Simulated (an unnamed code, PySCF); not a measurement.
# C5H3N3Se at 4 levels of theory: results, times and hardware

C5H3N3Se (SMILES N#Cc1c[se]nc1C=N) has 12 atoms, and is taken here as neutral and with spin multiplicity 1. A run at the CCSD(T)/def2-SVP level (159 basis functions) took 68 s in the unnamed code, on 4 threads of an Arm Neoverse V2.

Neighbour distances include: N–Se 1.81 Å, C–Se 1.84 Å, C–N 1.17 to 1.32 Å, C–C 1.38 to 1.49 Å. Single points, computed with the unnamed code. Hardware for each run: 4 threads of an Arm Neoverse V2.

| Method | Basis | Energy (hartree) | Correlation energy (hartree) | Wall time | Notes |
| --- | --- | --- | --- | --- | --- |
| MP2 | def2-TZVPP (338 functions) | −2755.97426 | −1.63123 | 16 s | 17 frozen orbitals |
| CCSD(T) | def2-SVP (159 functions) | −2755.07210 | −1.43725 | 68 s | 17 frozen orbitals |

No ratio is drawn from the two times, since the runs differ in settings.

Another geometry was used too. Neighbour distances include: N–Se 1.80 Å, C–Se 1.84 Å, C–N 1.16 to 1.31 Å, C–C 1.37 to 1.47 Å. TDDFT calculation with polarisability, run with PySCF 2.14.0 (with in-house routines). Settings: def2-SVPD (225 functions); density fitting; continuum solvent, chloroform; B3LYP (6 singlets). Result: lowest singlet excitation 4.34 eV, HOMO–LUMO gap 5.11 eV.

Another geometry was used too. Neighbour distances include: N–Se 1.76 Å, C–Se 1.84 Å, C–N 1.15 to 1.31 Å, C–C 1.37 to 1.47 Å. Single point, run with the unnamed code. Settings: def2-SVP (159 functions); no search from other starts. r²SCAN-D4 took 2.2 s on 4 threads of an Arm Neoverse V2. Result: energy −2757.32266 hartree.

The CCSD(T)/def2-SVP run was launched with `dft run input.yaml --threads 4 --pin off --max-ram 7830MiB --events-out events.jsonl --progress --plain --runs-dir runs`.

Each time is the wall time of a single run on a shared host, where other jobs can slow it. The times of the unnamed code are those of a development build of December 2026. Unless noted, its times include a search for a lower state from other starts. The results hold for the settings shown, and need not be converged.
